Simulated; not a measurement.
Timings for CH3AlMgO: HF and r²SCAN

CH3AlMgO has 7 atoms, and is taken here as neutral and with spin multiplicity 1. A run at the r²SCAN-D4/def2-SVP level (79 basis functions) took 2.7 s, on 1 thread of an Arm Neoverse V1. Every run below took under ten seconds.

Neighbour distances include: Al–O 1.70 Å, Mg–O 1.89 Å, Al–C 2.34 Å, Mg–C 2.07 Å. Single points, run with an electronic-structure code. Each one ran with 1 thread of an Arm Neoverse V1.

Method     Basis                    Energy (hartree)  Wall time  Notes
r²SCAN-D4  def2-SVP (79 functions)  −557.26939        2.7 s      no search from other starts
HF         STO-3G (31 functions)    −549.10140        0.18 s

No cost ratio is given, since the runs differ in settings.

The r²SCAN-D4/def2-SVP run was launched with:
    dft run input.yaml --threads 1 --pin off --max-ram 2610MiB --events-out events.jsonl --progress --plain --runs-dir runs

Each time is the wall time of a single run on a host shared with other jobs, which makes it rough. The times of the program are those of a development build of December 2026. Unless noted, its times include a search for a lower state from other starts. The results hold for the settings shown, and need not be converged.
